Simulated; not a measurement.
Timings for CH3FKSi: HF and r²SCAN

CH3FKSi (SMILES F[SiH]1[CH2][K]1) has 7 atoms, and is taken here as neutral and with spin multiplicity 2. A run at the r²SCAN-D4/def2-SVP level (85 basis functions) needed 4.2 s, on 2 threads of an Arm Neoverse V1. Every run below took under ten seconds.

Neighbour distances include: K–Si 3.22 Å, K–C 2.81 Å, Si–F 1.65 Å, Si–C 1.79 Å. Single points, run with an electronic-structure code. Settings: unrestricted. Each one ran with 2 threads of an Arm Neoverse V1.

Method     Basis                    Energy (hartree)  Wall time  Notes
r²SCAN-D4  def2-SVP (85 functions)  −1028.75484       4.2 s      no search from other starts
HF         STO-3G (35 functions)    −1015.77169       0.50 s

No ratio is drawn from the two times, since the runs differ in settings. ⟨S²⟩ of the unrestricted determinant reaches 1.08, against 0.75 for a pure spin state.

The r²SCAN-D4/def2-SVP run was launched with:
    dft run input.yaml --threads 2 --pin off --max-ram 4350MiB --events-out events.jsonl --progress --plain --runs-dir runs

Times are wall-clock times, each measured once on a shared host, where other jobs can slow it. The program was a development build of December 2026, and later builds may differ in speed. Unless noted, its times include a search for a lower state from other starts. The results hold for the settings shown, and need not be converged.
